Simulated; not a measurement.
# The cost of calculations on BSi23H

The system is a supercell of composition BSi23H. A run at the HSE06 level (25 atoms, 1×1×1 shifted k mesh) needed 7.7 s, on one NVIDIA H100 GPU and 4 threads of an AMD EPYC 7R13 (Zen 3).

Cell: 25 atoms, edges of 7.683, 7.683 and 11.525 Å, angles of 60°, 19.24 Å³ per atom. Single points with forces, populations and analysis of states, computed with an electronic-structure code. Settings: a 1×1×1 shifted k mesh; no spin polarisation; symmetry off.

| Method | Basis | Gap (eV) | Largest force (eV/Å) | Wall time | Hardware |
| --- | --- | --- | --- | --- | --- |
| r²SCAN | PAW, 500 eV | 1.24 | 0.240 | 13 s | 4 threads, AMD EPYC 7R13 (Zen 3) |
| HSE06 | PAW, 420 eV | – | 0.257 | 7.7 s | 1 × NVIDIA H100 + 4 threads, AMD EPYC 7R13 (Zen 3) |

No cost ratio is given, since the runs differ in hardware and settings. At one k point in this cell, the results of HSE06 may be off.

The HSE06 run was launched with `dft run in.yaml --threads 4 --pin off --max-ram 42750MiB --runs-dir r --events-out ev --progress --plain --backend cuda --devices 0, --max-vram 37GiB`.

Each time is the wall time of a single run on a shared host, where other jobs can slow it. Other jobs may have used the GPU too. The program was a development build of December 2026, and later builds may differ in speed. Gaps lie between the cell's highest filled and lowest empty level on the k mesh. The 1×1×1 mesh is coarse, and a denser one would cost more. Results belong to these settings; their convergence is not shown here.
